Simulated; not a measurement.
# SiSbH3: results and run times by method

SiSbH3 (SMILES [SiH2]=[SbH]) has 5 atoms, and is taken here as neutral and with spin multiplicity 3, which need not be its ground state. A run at the CCSD(T)/def2-TZVPP level (134 basis functions) needed 3.8 min, on 1 thread of an AMD EPYC (Zen 3). Every run below took under five minutes.

Neighbour distances: Si–Sb 2.57 Å, Sb–H 1.72 Å, Si–H 1.50 Å. Single points, run with an electronic-structure code. Settings: unrestricted; core potential. Hardware for each run: 1 thread of an AMD EPYC (Zen 3).
- PBE0 (def2-TZVPD, 126 functions; also forces): 15 s; energy −531.37419 hartree, dipole 0.38 D
- CCSD(T) (def2-TZVPP, 134 functions; 9 frozen orbitals): 3.8 min; energy −530.37882 hartree, correlation energy −0.47057 hartree

No cost ratio is given, since the runs differ in settings.

The CCSD(T)/def2-TZVPP run was launched with `dft run input.yaml --threads 1 --pin off --max-ram 2610MiB --events-out events.jsonl --progress --plain --runs-dir runs`.

Each time is the wall time of a single run on a shared host, where other jobs can slow it. The program was a development build of December 2026, and later builds may differ in speed. Unless noted, its times include a search for a lower state from other starts. Results belong to these settings; their convergence is not shown here.
